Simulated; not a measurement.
# LuNi2Si2 at 3 levels of theory: results, times and hardware

The system is a crystal of composition LuNi2Si2. A relaxation of cell and atoms at the r²SCAN level (5 atoms, 12×12×12 k mesh) needed 92 s, on 8 threads of an AMD EPYC 9B45 (Zen 5). Every run below took under five minutes.

Starting cell: 5 atoms, space group I4/mmm, edges of 5.688 Å, angles of 140.7°, 140.7° and 56.7°, 14.62 Å³ per atom. Relaxations of cell and atoms, run with an electronic-structure code.

| Method | Basis | k mesh | Relaxed volume (Å³/atom) | Gap (eV) | Wall time | Hardware | Notes |
| --- | --- | --- | --- | --- | --- | --- | --- |
| PBE | PAW, 420 eV | 8×8×8 | 14.58 | none | 13 s | 8 threads, Arm Neoverse V1 | no spin polarisation |
| PBEsol | PAW, 420 eV | 12×12×12 | 14.07 | none | 56 s | 8 threads, Arm Neoverse V1 | no spin polarisation; also fields on a grid |
| r²SCAN | PAW, 500 eV | 12×12×12 | 14.25 | none | 92 s | 8 threads, AMD EPYC 9B45 (Zen 5) | spin-polarised; also populations and fields on a grid |

No ratio to PBE is drawn for r²SCAN, since the runs differ in hardware and settings.

The r²SCAN run was launched with `dft run input.yaml --threads 8 --pin off --max-ram 14336MiB --backend cpu --events-out ev --progress --plain --runs-dir out`.

Each time is the wall time of a single run on a host shared with other jobs, which makes it rough. The program was a development build of December 2026, and later builds may differ in speed. Some runs may not have reached the lowest state. Results belong to these settings; their convergence is not shown here.
